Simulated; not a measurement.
# The cost of calculations on C2H6CdClN

C2H6CdClN (SMILES C[N](C)[Cd][Cl]) has 11 atoms, and is taken here as neutral and with spin multiplicity 3, which need not be its ground state. A run at the CCSD(T)/def2-SVP level (121 basis functions) needed 3.1 min, on 2 threads of an Arm Neoverse V2. Every run below took under five minutes.

Neighbour distances: Cd–Cl 2.44 Å, Cd–N 2.42 Å, C–N 1.43 Å, C–H 1.10 to 1.11 Å. Single points, computed with an electronic-structure code. Settings: unrestricted; core potential. Each run used 2 threads of an Arm Neoverse V2.

| Method | Basis | Energy (hartree) | Correlation energy (hartree) | Wall time | Notes |
| --- | --- | --- | --- | --- | --- |
| MP2 | def2-TZVPP (275 functions) | −761.52581 | −1.41232 | 26 s | 8 frozen orbitals |
| CCSD(T) | def2-SVP (121 functions) | −760.75125 | −0.98104 | 3.1 min | 8 frozen orbitals |

No cost ratio is given, since the runs differ in settings.

Another geometry was used too. Neighbour distances: Cd–Cl 2.28 Å, Cd–N 2.00 Å, C–N 1.44 Å, C–H 1.10 to 1.11 Å. Single point, run with an electronic-structure code. Settings: def2-TZVPD (251 functions); unrestricted; core potential. PBE0 took 22 s on 2 threads of an Arm Neoverse V2. Result: energy −762.19959 hartree.

The CCSD(T)/def2-SVP run was launched with `dft run input.yaml --threads 2 --pin off --max-ram 5220MiB --events-out events.jsonl --progress --plain --runs-dir runs`.

Each time is the wall time of a single run on a host shared with other jobs, which makes it rough. The program was a development build of December 2026, and later builds may differ in speed. Unless noted, its times include a search for a lower state from other starts. Results belong to these settings; their convergence is not shown here.
